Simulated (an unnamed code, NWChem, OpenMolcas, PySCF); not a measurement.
# The cost of calculations on C2H4BCl

C2H4BCl (SMILES C=CBCl) has 8 atoms, and is taken here as neutral and with spin multiplicity 1. A run at the CCSD(T)/def2-SVPD level (119 basis functions) finished in 58 s in the unnamed code, on 1 thread of an Arm Neoverse V1.

Neighbour distances include: B–Cl 1.75 Å, C–C 1.34 Å, B–C 1.53 Å, C–H 1.09 Å. Single points, computed with the unnamed code.

| Method | Basis | Energy (hartree) | Correlation energy (hartree) | HOMO–LUMO gap (eV) | Wall time | Hardware | Notes |
| --- | --- | --- | --- | --- | --- | --- | --- |
| BLYP | def2-SVPD (119 functions) | −563.41152 | – | 4.11 | 9.6 s | 1 thread, Arm Neoverse V1 |  |
| PBE | def2-SVPD (119 functions) | −563.12918 | – | 4.05 | 9.3 s | 1 thread, Arm Neoverse V1 |  |
| r²SCAN | def2-SVPD (119 functions) | −563.37124 | – | 4.59 | 16 s | 1 thread, Arm Neoverse V1 |  |
| HF | def2-SVPD (119 functions) | −562.05928 | – | 12.51 | 5.7 s | 1 thread, Arm Neoverse V1 |  |
| B3LYP | 6-31G* (72 functions) | −563.68545 | – | 6.06 | 5.4 s | 1 thread, Arm Neoverse V1 |  |
| PBE0 | def2-SVPD (119 functions) | −563.18599 | – | 6.38 | 11 s | 1 thread, Arm Neoverse V1 |  |
| MP2 | def2-SVPD (119 functions) | −562.56368 | −0.50441 | – | 7.5 s | 1 thread, Arm Neoverse V1 | 8 frozen orbitals |
| RPA@ωB97M-V | cc-pVTZ (180 functions) | −563.13675 | −0.82891 | – | 12 s | 1 thread, AMD EPYC 9R14 (Zen 4) | 8 frozen orbitals; density fitting |
| CCSD(T) | def2-SVPD (119 functions) | −562.62745 | −0.56818 | – | 58 s | 1 thread, Arm Neoverse V1 | 8 frozen orbitals |

On like hardware and at like settings, r²SCAN/def2-SVPD took about 1.7 times as long as PBE/def2-SVPD, and PBE0/def2-SVPD about 1.2 times. No ratio to PBE/def2-SVPD is drawn for the other higher levels, since the runs differ in hardware or settings. MP2/def2-SVPD gives 89 % of the correlation energy of CCSD(T)/def2-SVPD.

The geometry is the same as above. Single points, computed with OpenMolcas 26.06. Settings: def2-SVPD (119 functions). Each run used 1 thread of an Intel Xeon Platinum 8259CL (Cascade Lake).

| Method | Energy (hartree) | Correlation energy (hartree) | HOMO–LUMO gap (eV) | Dipole (D) | Notes |
| --- | --- | --- | --- | --- | --- |
| PBE | −563.12918 | – | 4.05 | 1.94 | also forces |
| r²SCAN | −563.37122 | – | 4.59 | 2.04 | also forces |
| HF | −562.05928 | – | 12.51 | 2.33 | also forces |
| PBE0 | −563.18599 | – | 6.38 | 2.06 | also forces |
| B2PLYP | −563.21043 | – | – | – | 8 frozen orbitals |
| MP2 | −562.56368 | −0.50441 | – | – | 8 frozen orbitals |
| CCSD(T) | −562.62745 | −0.56818 | – | – | 8 frozen orbitals; Cholesky decomposition |

The geometry is the same as above. Single points, run with PySCF 2.14.0. Settings: def2-SVPD (119 functions). Each run used 1 thread of an Arm Neoverse V1.

| Method | Energy (hartree) | Correlation energy (hartree) | HOMO–LUMO gap (eV) | Dipole (D) | Notes |
| --- | --- | --- | --- | --- | --- |
| PBE | −563.12918 | – | 4.05 | 1.94 |  |
| r²SCAN | −563.37124 | – | 4.59 | 2.04 |  |
| PBE0 | −563.18599 | – | 6.38 | 2.06 |  |
| CCSD(T) | −562.62745 | −0.56818 | – | – | 8 frozen orbitals |

The geometry is the same as above. Single points with forces, computed with NWChem 7.3.0. Settings: def2-SVPD (119 functions). Each run used 1 thread of an Intel Xeon Platinum 8259CL (Cascade Lake).

| Method | Energy (hartree) | Correlation energy (hartree) | HOMO–LUMO gap (eV) | Dipole (D) | Notes |
| --- | --- | --- | --- | --- | --- |
| PBE | −563.12918 | – | 4.05 | 1.94 |  |
| HF | −562.05928 | – | 12.51 | 2.33 |  |
| PBE0 | −563.18599 | – | – | – |  |
| MP2 | −562.56368 | −0.50441 | – | – | 8 frozen orbitals |

No ratio to PBE is drawn for PBE0 or MP2, because of different settings or possibly different loads on the hosts.

The CCSD(T)/def2-SVPD (unnamed code) run was launched with `dft run molecule.yaml --threads 1 --pin off --max-ram 3480MiB --events-out events.jsonl --progress --plain --runs-dir runs`.

Times are wall-clock times, each measured once on a shared host, where other jobs can slow it. The unnamed code was a development build of December 2026, and later builds may differ in speed. Unless noted, its times include a search for a lower state from other starts. Results belong to these settings; their convergence is not shown here.
